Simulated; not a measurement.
How long does RPA@PBE take for Al6As6H18?

Al6As6H18 has 30 atoms, and is taken here as neutral and with spin multiplicity 1. A run at the RPA@PBE/def2-SVP level (390 basis functions) needed 6.5 s, on one NVIDIA H100 GPU and 2 threads of an AMD EPYC 7R13 (Zen 3), building on an earlier run.

Neighbour distances: Al–As 2.46 to 2.53 Å, As–H 1.52 to 1.53 Å, Al–H 1.60 to 1.62 Å. Single points, computed with an electronic-structure code. Settings: no search from other starts. Each one ran with one NVIDIA H100 GPU and 2 threads of an AMD EPYC 7R13 (Zen 3).

Method     Basis                      Energy (hartree)  Correlation energy (hartree)  HOMO–LUMO gap (eV)  Wall time  Notes
PBE-D4     def2-SVP (390 functions)   −14875.98539      –                             3.77                6.0 s      started from an earlier run
r²SCAN-D4  def2-TZVP (618 functions)  −14880.78756      –                             4.12                8.0 s      density fitting; started from an earlier run
HF         6-31G (276 functions)      −14865.05305      –                             11.16               3.3 s
B3LYP-D4   6-31G (276 functions)      −14879.01275      –                             5.52                4.2 s
PBE0-D4    def2-SVP (390 functions)   −14876.55870      –                             5.54                8.5 s      started from an earlier run
B2PLYP     def2-TZVP (618 functions)  −14877.98471      –                             –                   6.0 s      84 frozen orbitals; density fitting; started from an earlier run
MP2        def2-SVP (390 functions)   −14867.19476      −1.87045                      –                   4.1 s      84 frozen orbitals; started from an earlier run
RPA@PBE    def2-SVP (390 functions)   −14868.18364      −3.03414                      –                   6.5 s      84 frozen orbitals; started from an earlier run

No ratio to PBE-D4/def2-SVP is drawn for the higher levels, because of different settings or a start from an earlier run.

The RPA@PBE/def2-SVP run was launched with:
    dft run in.yaml --threads 2 --pin off --events-out ev --progress --plain --max-ram 31744MiB --backend cuda --devices 0, --max-vram 18GiB

Times are wall-clock times, each measured once on a shared host, where other jobs can slow it. Other jobs may have used the GPU too. The program was a development build of December 2026, and later builds may differ in speed. Results belong to these settings; their convergence is not shown here.
